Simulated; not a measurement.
# Timings for Sr2MgTe3: PBE and r²SCAN

The system is a crystal of composition Sr2MgTe3. A run at the r²SCAN level (6 atoms, 8×8×8 k mesh) took 43 s, on 2 threads of an Arm Neoverse V1. Every run below took under a minute.

Cell: 6 atoms, space group I4/mmm, edges of 10.145 Å, angles of 153.6°, 153.6° and 37.6°, 34.25 Å³ per atom. Single points with forces, stress and bands on a path, computed with an electronic-structure code. Settings: an 8×8×8 k mesh; no spin polarisation. Hardware for each run: 2 threads of an Arm Neoverse V1.

| Method | Basis | Gap (eV) | Pressure (GPa) | Largest force (eV/Å) | Wall time |
| --- | --- | --- | --- | --- | --- |
| PBE | PAW, 420 eV | 1.44 | 0.3 | 0.007 | 17 s |
| r²SCAN | PAW, 500 eV | 2.08 | 0.0 | 0.003 | 43 s |

No ratio is drawn from the two times, since the runs differ in settings.

The r²SCAN run was launched with `dft run input.yaml --threads 2 --pin off --max-ram 3686MiB --backend cpu --events-out ev --progress --plain --runs-dir out`.

Times are wall-clock times, each measured once on a shared host, where other jobs can slow it. The times of the program are those of a development build of December 2026. Gaps are read on the k mesh, which can miss the band edges. Results belong to these settings; their convergence is not shown here.
